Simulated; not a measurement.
# What PBE and CCSD(T) cost for AlH2O2

AlH2O2 has 5 atoms, and is taken here as neutral and with spin multiplicity 2. A run at the CCSD(T)/def2-TZVPP level (132 basis functions) took 48 s, on 2 threads of an Arm Neoverse V1.

Neighbour distances: Al–O 1.68 to 1.74 Å, Al–H 1.57 Å, O–H 0.96 Å. Single points, computed with an electronic-structure code. Settings: def2-TZVPP (132 functions); unrestricted. Hardware for each run: 2 threads of an Arm Neoverse V1.
- PBE-D4: 6.0 s; energy −393.87302 hartree
- r²SCAN-D4: 13 s; energy −394.07404 hartree
- B3LYP-D4: 7.0 s; energy −394.20283 hartree
- PBE0-D4: 7.5 s; energy −393.89540 hartree
- ωB97M-V: 25 s; energy −394.11257 hartree
- CCSD(T) (7 frozen orbitals): 48 s; energy −393.48238 hartree, correlation energy −0.54191 hartree

No ratio to PBE-D4 is drawn for the higher levels, because of different settings or searches for a lower state.

The CCSD(T) run was launched with `dft run in.yaml --threads 2 --pin off --events-out ev --progress --plain --max-ram 4352MiB`.

Times are wall-clock times, each measured once on a host shared with other jobs, which makes it rough. The times of the program are those of a development build of December 2026. Unless noted, its times include a search for a lower state from other starts. The results hold for the settings shown, and need not be converged.
